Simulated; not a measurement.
# How long does RPA@PBE take for C7H5O2Ru?

C7H5O2Ru has 15 atoms, and is taken here with a charge of −1 and with spin multiplicity 1. A run at the RPA@PBE/def2-SVPD level (260 basis functions) took 19 s, on 4 threads of an Arm Neoverse V1, building on an earlier run. Every run below took under a minute.

Neighbour distances: Ru–C 1.82 to 2.32 Å, C–O 1.18 Å, C–C 1.42 to 1.44 Å, C–H 1.09 Å. Single points, computed with an electronic-structure code. Settings: no search from other starts. Each one ran with 4 threads of an Arm Neoverse V1.
- PBE-D4 (def2-SVPD, 260 functions; core potential; started from an earlier run): 6.0 s; energy −514.52225 hartree, HOMO–LUMO gap 2.84 eV
- r²SCAN-D4 (def2-TZVPD, 424 functions; core potential; started from an earlier run): 21 s; energy −515.25579 hartree, HOMO–LUMO gap 3.22 eV
- HF (STO-3G, 77 functions): 1.1 s; energy −4810.00258 hartree, HOMO–LUMO gap 11.00 eV
- PBE0-D4 (def2-SVPD, 260 functions; core potential; started from an earlier run): 8.1 s; energy −514.46394 hartree, HOMO–LUMO gap 4.74 eV
- MP2 (def2-SVPD, 260 functions; 9 frozen orbitals; core potential; started from an earlier run): 11 s; energy −513.44702 hartree, correlation energy −1.92116 hartree
- RPA@PBE (def2-SVPD, 260 functions; 9 frozen orbitals; core potential; started from an earlier run): 19 s; energy −514.10773 hartree, correlation energy −2.69409 hartree

No ratio to PBE-D4/def2-SVPD is drawn for the higher levels, because of different settings or a start from an earlier run. The highest filled level lies above zero in at least one run, where the extra charge is then held only by the finite basis.

The RPA@PBE/def2-SVPD run was launched with `dft run in.yaml --threads 4 --pin off --events-out ev --progress --plain --max-ram 8704MiB`.

Times are wall-clock times, each measured once on a host shared with other jobs, which makes it rough. The program was a development build of December 2026, and later builds may differ in speed. The results hold for the settings shown, and need not be converged.
